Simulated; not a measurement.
# What PBE and CCSD(T) cost for Be8O8

Be8O8 has 16 atoms, and is taken here as neutral and with spin multiplicity 1. A run at the CCSD(T)/def2-TZVPP level (400 basis functions) finished in 2.2 min, on one NVIDIA H100 GPU and 2 threads of an AMD EPYC 7R13 (Zen 3), building on an earlier run.

Neighbour distances: Be–O 1.39 to 1.81 Å, Be–Be 2.21 to 2.38 Å. Single points, computed with an electronic-structure code. Settings: no search from other starts.

| Method | Basis | Energy (hartree) | Correlation energy (hartree) | HOMO–LUMO gap (eV) | Dipole (D) | Wall time | Hardware | Notes |
| --- | --- | --- | --- | --- | --- | --- | --- | --- |
| PBE-D4 | def2-TZVP (400 functions) | −720.16303 | – | 1.28 | 15.34 | 8.0 s | 1 × NVIDIA H100 + 2 threads, AMD EPYC 7R13 (Zen 3) | started from an earlier run; also forces |
| revPBE-D4 | def2-TZVP (400 functions) | −720.81748 | – | 1.29 | – | 9.5 s | 1 × NVIDIA H100 + 2 threads, AMD EPYC 7R13 (Zen 3) | started from an earlier run |
| r²SCAN-D4 | def2-TZVP (400 functions) | −720.68257 | – | 2.00 | 15.85 | 11 s | 1 × NVIDIA H100 + 2 threads, AMD EPYC 7R13 (Zen 3) | started from an earlier run; also forces |
| HF | 6-31G (144 functions) | −716.82298 | – | 10.06 | – | 2.2 s | 2 threads, AMD EPYC 7R13 (Zen 3) |  |
| B3LYP-D4 | 6-31G (144 functions) | −720.70295 | – | 2.99 | – | 5.5 s | 2 threads, AMD EPYC 7R13 (Zen 3) |  |
| BHLYP-D4 | def2-TZVP (400 functions) | −720.76119 | – | 5.35 | – | 11 s | 1 × NVIDIA H100 + 2 threads, AMD EPYC 7R13 (Zen 3) | started from an earlier run |
| PBE0-D4 | def2-TZVP (400 functions) | −720.18237 | – | 3.43 | – | 9.0 s | 1 × NVIDIA H100 + 2 threads, AMD EPYC 7R13 (Zen 3) | started from an earlier run |
| PBE-QIDH | def2-TZVP (400 functions) | −720.13093 | – | – | – | 14 s | 1 × NVIDIA H100 + 2 threads, AMD EPYC 7R13 (Zen 3) | 8 frozen orbitals; started from an earlier run |
| MP2 | def2-TZVP (400 functions) | −719.69344 | −2.42729 | – | – | 5.5 s | 1 × NVIDIA H100 + 2 threads, AMD EPYC 7R13 (Zen 3) | 8 frozen orbitals; started from an earlier run |
| RPA@PBE | def2-TZVP (400 functions) | −720.85632 | −3.73506 | – | – | 11 s | 1 × NVIDIA H100 + 2 threads, AMD EPYC 7R13 (Zen 3) | 8 frozen orbitals; started from an earlier run |
| CCSD(T) | def2-TZVPP (400 functions) | −719.79285 | −2.52671 | – | – | 2.2 min | 1 × NVIDIA H100 + 2 threads, AMD EPYC 7R13 (Zen 3) | 8 frozen orbitals; started from an earlier run |

At the same numerical settings on the same kind of machine, B3LYP-D4/6-31G took about 2.6 times as long as HF/6-31G. No ratio to HF/6-31G is drawn for the other higher levels, since the runs differ in hardware and settings.

The CCSD(T)/def2-TZVPP run was launched with `dft run in.yaml --threads 2 --pin off --events-out ev --progress --plain --max-ram 32768MiB --backend cuda --devices 0, --max-vram 18GiB`.

Each time is the wall time of a single run on a shared host, where other jobs can slow it. Other jobs may have used the GPU too. The times of the program are those of a development build of December 2026. Results belong to these settings; their convergence is not shown here.
